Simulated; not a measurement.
How long does HSE06 take for Ga26As27H?

The system is a supercell of composition Ga26As27H with a charge of −2 per cell. A run at the HSE06 level (54 atoms, 1×1×1 shifted k mesh) took 40 s, on one NVIDIA H100 GPU and 2 threads of an AMD EPYC 7R13 (Zen 3), building on an earlier run. Every run below took under a minute.

Cell: 54 atoms, edges of 12.017 Å, angles of 60°, 22.72 Å³ per atom. Single points with forces, computed with an electronic-structure code. Settings: no spin polarisation. Hardware for each run: one NVIDIA H100 GPU and 2 threads of an AMD EPYC 7R13 (Zen 3).

Method  Basis                         k mesh         Gap (eV)  Largest force (eV/Å)  Wall time  Notes
PBE     PAW (an earlier set), 420 eV  2×2×2 shifted  0.91      0.015                 14 s       started from an earlier run; also populations and analysis of states
r²SCAN  PAW (an earlier set), 500 eV  2×2×2 shifted  1.25      0.407                 5.5 s
HSE06   PAW (an earlier set), 420 eV  1×1×1 shifted  –         0.700                 40 s       started from an earlier run; also populations and analysis of states

No ratio to PBE is drawn for r²SCAN or HSE06, since the runs differ in settings. At one k point in this cell, the results of HSE06 may be off.

Times are wall-clock times, each measured once on a shared host, where other jobs can slow it. Other jobs may have used the GPU too. The program was a development build of December 2026, and later builds may differ in speed. Gaps lie between the cell's highest filled and lowest empty level on the k mesh. The results hold for the settings shown, and need not be converged.
